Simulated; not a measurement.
# GeAsH2 at 11 levels of theory: results, times and hardware

GeAsH2 has 4 atoms, and is taken here with a charge of +1 and with spin multiplicity 3, which need not be its ground state. A run at the CCSDTQ/cc-pVDZ level (64 basis functions) needed 41 s, on one NVIDIA H100 GPU and 2 threads of an AMD EPYC 7R13 (Zen 3).

Neighbour distances: Ge–As 2.54 Å, As–H 1.53 Å. Single points, run with an electronic-structure code.

| Method | Basis | Energy (hartree) | Correlation energy (hartree) | Wall time | Hardware | Notes |
| --- | --- | --- | --- | --- | --- | --- |
| PBE | cc-pVTZ (114 functions) | −4313.14925 | – | 4.4 s | 1 × NVIDIA H100 + 2 threads, AMD EPYC 7R13 (Zen 3) | unrestricted |
| r²SCAN | cc-pVTZ (114 functions) | −4313.77714 | – | 4.0 s | 1 × NVIDIA H100 + 2 threads, AMD EPYC 7R13 (Zen 3) | unrestricted; also forces |
| HF | cc-pVTZ (114 functions) | −4310.50755 | – | 9.0 s | 1 thread, AMD EPYC 7R13 (Zen 3) | unrestricted |
| B3LYP | cc-pVTZ (114 functions) | −4313.89405 | – | 9.0 s | 1 × NVIDIA H100 + 2 threads, AMD EPYC 7R13 (Zen 3) | unrestricted |
| r²SCANh | cc-pVTZ (114 functions) | −4313.76431 | – | 9.5 s | 1 × NVIDIA H100 + 2 threads, AMD EPYC 7R13 (Zen 3) | unrestricted |
| ωB97M-V | cc-pVTZ (114 functions) | −4313.55637 | – | 15 s | 1 × NVIDIA H100 + 2 threads, AMD EPYC 7R13 (Zen 3) | unrestricted; also forces |
| B2PLYP | cc-pVTZ (114 functions) | −4312.97574 | – | 6.5 s | 1 × NVIDIA H100 + 2 threads, AMD EPYC 7R13 (Zen 3) | 28 frozen orbitals; unrestricted |
| RPA@PBE | cc-pVTZ (114 functions) | −4310.84539 | −0.38182 | 12 s | 1 × NVIDIA H100 + 2 threads, AMD EPYC 7R13 (Zen 3) | 28 frozen orbitals; unrestricted |
| CCSD(T) | cc-pVTZ (114 functions) | −4310.73010 | −0.22256 | 11 s | 1 × NVIDIA H100 + 2 threads, AMD EPYC 7R13 (Zen 3) | 28 frozen orbitals; unrestricted; also forces |
| CCSDT(Q) | cc-pVTZ (114 functions) | −4310.73202 | −0.22447 | 27 s | 1 × NVIDIA H100 + 2 threads, AMD EPYC 7R13 (Zen 3) | 28 frozen orbitals; unrestricted |
| CCSDTQ | cc-pVDZ (64 functions) | −4310.54778 | −0.19490 | 41 s | 1 × NVIDIA H100 + 2 threads, AMD EPYC 7R13 (Zen 3) | 28 frozen orbitals; restricted open-shell |

No ratio to PBE/cc-pVTZ is drawn for the higher levels, because of different settings or searches for a lower state. CCSDT(Q)/cc-pVTZ lies 1.92 millihartree below CCSD(T)/cc-pVTZ.

The CCSDTQ/cc-pVDZ run was launched with `dft run in.yaml --threads 2 --pin off --events-out ev --progress --plain --max-ram 15360MiB --backend cuda --devices 0, --max-vram 18GiB`.

Times are wall-clock times, each measured once on a shared host, where other jobs can slow it. Other jobs may have used the GPU too. The times of the program are those of a development build of December 2026. Unless noted, its times include a search for a lower state from other starts. Results belong to these settings; their convergence is not shown here.
